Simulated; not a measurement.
# Li2LaIn at 2 levels of theory: results, times and hardware

The system is a crystal of composition Li2LaIn. A relaxation of cell and atoms at the r²SCAN level (4 atoms, 12×12×12 k mesh) finished in 72 s, on 1 thread of an Arm Neoverse V1. Every run below took under five minutes.

Starting cell: 4 atoms, space group Fm-3m, edges of 5.025 Å, angles of 60°, 22.43 Å³ per atom. Relaxations of cell and atoms, run with an electronic-structure code. Settings: a 12×12×12 k mesh; no spin polarisation.

| Method | Basis | Relaxed volume (Å³/atom) | Gap (eV) | Wall time | Hardware |
| --- | --- | --- | --- | --- | --- |
| PBE | PAW, 420 eV | 22.70 | none | 32 s | 1 thread, Intel Xeon Platinum 8259CL (Cascade Lake) |
| r²SCAN | PAW, 500 eV | 22.61 | none | 72 s | 1 thread, Arm Neoverse V1 |

No ratio is drawn from the two times, since the runs differ in hardware and settings.

The r²SCAN run was launched with `dft run input.yaml --threads 1 --pin off --max-ram 2560MiB --backend cpu --events-out ev --progress --plain --runs-dir out`.

Times are wall-clock times, each measured once on a host shared with other jobs, which makes it rough. The program was a development build of December 2026, and later builds may differ in speed. The results hold for the settings shown, and need not be converged.
